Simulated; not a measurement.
# How long does r²SCAN take for C2OS2?

C2OS2 (SMILES O=C=C=S=S) has 5 atoms, and is taken here as neutral and with spin multiplicity 3, which need not be its ground state. A run at the r²SCAN-D4/def2-SVP level (78 basis functions) took 6.9 s, on 1 thread of an Intel Xeon at 2.5 GHz (Skylake/Cascade Lake).

Neighbour distances: S–S 1.99 Å, C–S 1.66 Å, C–O 1.17 Å, C–C 1.26 Å. Single points, run with an electronic-structure code. Settings: unrestricted. Each run used 1 thread of an Intel Xeon at 2.5 GHz (Skylake/Cascade Lake).

| Method | Basis | Energy (hartree) | Wall time | Notes |
| --- | --- | --- | --- | --- |
| r²SCAN-D4 | def2-SVP (78 functions) | −947.21305 | 6.9 s | no search from other starts |
| HF | STO-3G (33 functions) | −934.87019 | 8.7 s |  |

No ratio is drawn from the two times, since the runs differ in settings. ⟨S²⟩ of the unrestricted determinant reaches 2.23, against 2.00 for a pure spin state.

The r²SCAN-D4/def2-SVP run was launched with `dft run input.yaml --threads 1 --pin off --max-ram 2610MiB --events-out events.jsonl --progress --plain --runs-dir runs`.

Each time is the wall time of a single run on a shared host, where other jobs can slow it. The program was a development build of December 2026, and later builds may differ in speed. Unless noted, its times include a search for a lower state from other starts. The results hold for the settings shown, and need not be converged.
